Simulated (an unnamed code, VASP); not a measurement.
# MgZn3O4 at 2 levels of theory: results, times and hardware

The system is a crystal of composition MgZn3O4. A relaxation of cell and atoms at the r²SCAN+rVV10 level (8 atoms, 6×6×8 k mesh) took 54 min in VASP, with 1 MPI rank on an Intel Xeon (Emerald Rapids).

Starting cell: 8 atoms, space group Cmmm, edges of 5.204, 5.204 and 3.014 Å, angles of 90°, 90° and 109.5°, 9.62 Å³ per atom. Relaxation of cell and atoms, computed with VASP 6.6.1. Settings: plane waves to 660 eV with PAW (Mg, O, Zn); a 6×6×8 k mesh; no spin polarisation. r²SCAN+rVV10 took 54 min with 1 MPI rank on an Intel Xeon (Emerald Rapids). Result: relaxed volume 9.56 Å³/atom, gap 2.00 eV.

The time of r²SCAN+rVV10 includes a first relaxation with PBE, which took 15 min.

Starting cell: 8 atoms, space group Cmmm, edges of 5.278, 5.278 and 3.054 Å, angles of 90°, 90° and 109.5°, 10.02 Å³ per atom. Relaxation of cell and atoms, computed with the unnamed code. Settings: plane waves to 420 eV with PAW; a 6×6×10 k mesh; no spin polarisation. PBE result: relaxed volume 10.02 Å³/atom, gap 1.19 eV.

Each step of the r²SCAN+rVV10 run was launched with `mpirun -np 1 vasp_std > vasp.out`.

Each time is the wall time of a single run on a host shared with other jobs, which makes it rough. Gaps are read on the k mesh, which can miss the band edges. The results hold for the settings shown, and need not be converged.
